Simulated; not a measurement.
# What r²SCAN and PBE0 cost for C5H11Br

C5H11Br (SMILES CCC(C)(C)Br) has 17 atoms, and is taken here as neutral and with spin multiplicity 3, which need not be its ground state. A run at the PBE0/def2-SVPD level (229 basis functions) took 34 s, on 4 threads of an Arm Neoverse V1. Every run below took under a minute.

Neighbour distances: C–Br 2.00 Å, C–C 1.52 to 1.53 Å, C–H 1.10 to 1.11 Å. Single point, run with an electronic-structure code. Settings: def2-SVPD (229 functions); unrestricted. PBE0 took 34 s on 4 threads of an Arm Neoverse V1. Result: energy −2770.14606 hartree.

Another geometry was used too. Neighbour distances: C–Br 2.00 Å, C–C 1.52 to 1.53 Å, C–H 1.09 Å. Single point, computed with an electronic-structure code. Settings: def2-SVP (157 functions); unrestricted; no search from other starts. r²SCAN-D4 took 11 s on 4 threads of an Arm Neoverse V1. Result: energy −2770.53467 hartree.

The PBE0/def2-SVPD run was launched with `dft run input.yaml --threads 4 --pin off --max-ram 7830MiB --events-out events.jsonl --progress --plain --runs-dir runs`.

Each time is the wall time of a single run on a shared host, where other jobs can slow it. The program was a development build of December 2026, and later builds may differ in speed. Unless noted, its times include a search for a lower state from other starts. Results belong to these settings; their convergence is not shown here.
